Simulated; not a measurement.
# Ga31GeN32: results and run times by method

The system is a supercell of composition Ga31GeN32 with a charge of +1 per cell. A run at the HSE06 level (64 atoms, 1×1×1 shifted k mesh) took 14 s, on one NVIDIA GB200 GPU and 8 threads of an Arm Neoverse V2. Every run below took under a minute.

Cell: 64 atoms, edges of 8.996 Å, angles of 90°, 11.38 Å³ per atom. Single point with forces, populations and analysis of states, run with an electronic-structure code. Settings: plane waves to 420 eV with PAW; a 1×1×1 shifted k mesh; no spin polarisation; symmetry off. HSE06 took 14 s on one NVIDIA GB200 GPU and 8 threads of an Arm Neoverse V2. Result: gap 4.32 eV, largest force 0.217 eV/Å.

Starting cell: 64 atoms, edges of 8.996 Å, angles of 90°, 11.38 Å³ per atom. Its atoms' positions may differ from those above. Relaxation of the atoms, run with an electronic-structure code. Further output: populations. Settings: plane waves to 420 eV with PAW; a 1×1×1 shifted k mesh; no spin polarisation; symmetry off. PBEsol took 3.1 s on one NVIDIA GB200 GPU and 8 threads of an Arm Neoverse V2. Result: gap 2.98 eV.

The HSE06 run was launched with `dft run in.yaml --threads 8 --pin off --max-ram 118750MiB --runs-dir r --events-out ev --progress --plain --backend cuda --devices 0, --max-vram 170GiB`.

Each time is the wall time of a single run on a host shared with other jobs, which makes it rough. Other jobs may have used the GPU too. The times of the program are those of a development build of December 2026. Gaps lie between the cell's highest filled and lowest empty level on the k mesh. The 1×1×1 mesh is coarse, and a denser one would cost more. The results hold for the settings shown, and need not be converged.
